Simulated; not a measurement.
# The cost of calculations on C4H10Cl2Si

C4H10Cl2Si (SMILES CC(CCl)[SiH](C)Cl) has 17 atoms, and is taken here as neutral and with spin multiplicity 1. A run at the CCSD(T)/def2-SVP level (160 basis functions) finished in 44 s, on 4 threads of an Arm Neoverse V2. Every run below took under a minute.

Neighbour distances include: Si–Cl 2.10 Å, C–Cl 1.82 Å, Si–C 1.88 to 1.91 Å, C–C 1.52 to 1.53 Å. Single points, computed with an electronic-structure code. Each one ran with 4 threads of an Arm Neoverse V2.

| Method | Basis | Energy (hartree) | Correlation energy (hartree) | Wall time | Notes |
| --- | --- | --- | --- | --- | --- |
| MP2 | def2-TZVPP (390 functions) | −1366.60093 | −1.20739 | 14 s | 19 frozen orbitals |
| CCSD(T) | def2-SVP (160 functions) | −1365.86362 | −1.05930 | 44 s | 19 frozen orbitals |

No ratio is drawn from the two times, since the runs differ in settings.

Another geometry was used too. Neighbour distances include: Si–Cl 2.03 Å, C–Cl 1.78 Å, Si–C 1.90 to 1.92 Å, C–C 1.52 to 1.53 Å. Single point, run with an electronic-structure code. Settings: def2-SVP (160 functions); no search from other starts. r²SCAN-D4 took 2.6 s on 4 threads of an Arm Neoverse V2. Result: energy −1367.73506 hartree.

The CCSD(T)/def2-SVP run was launched with `dft run input.yaml --threads 4 --pin off --max-ram 7830MiB --events-out events.jsonl --progress --plain --runs-dir runs`.

Times are wall-clock times, each measured once on a host shared with other jobs, which makes it rough. The program was a development build of December 2026, and later builds may differ in speed. Unless noted, its times include a search for a lower state from other starts. The results hold for the settings shown, and need not be converged.
